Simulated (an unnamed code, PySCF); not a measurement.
The cost of calculations on C4H8N2Si2

C4H8N2Si2 (SMILES N#CC1C=C1N([SiH3])[SiH3]) has 16 atoms, and is taken here as neutral and with spin multiplicity 1. An NMR calculation at the PBE0/pcSseg-1 level (190 basis functions) finished in PySCF.

Neighbour distances include: Si–N 1.76 Å, C–N 1.15 to 1.34 Å, C–C 1.30 to 1.52 Å, Si–H 1.46 Å. Single points, run with the unnamed code. Each run used 4 threads of an Arm Neoverse V1.

Method     Basis                     Energy (hartree)  Wall time  Notes
r²SCAN-D4  def2-SVP (160 functions)  −845.05904        3.0 s      no search from other starts
HF         STO-3G (56 functions)     −832.88079        0.28 s

No cost ratio is given, since the runs differ in settings.

Another geometry was used too. Neighbour distances include: Si–N 1.76 Å, C–N 1.15 to 1.34 Å, C–C 1.30 to 1.52 Å, Si–H 1.46 to 1.47 Å. NMR calculation with field gradients and fields on a grid, run with PySCF 2.14.0 (with in-house routines). Settings: pcSseg-1 (190 functions); density fitting; PBE0. Result: mean C shielding 103.5 ppm, mean H shielding 27.11 ppm, HOMO–LUMO gap 6.54 eV.

The r²SCAN-D4/def2-SVP run was launched with:
    dft run input.yaml --threads 4 --pin off --max-ram 7830MiB --events-out events.jsonl --progress --plain --runs-dir runs

Each time is the wall time of a single run on a shared host, where other jobs can slow it. The unnamed code was a development build of December 2026, and later builds may differ in speed. Unless noted, its times include a search for a lower state from other starts. Results belong to these settings; their convergence is not shown here.
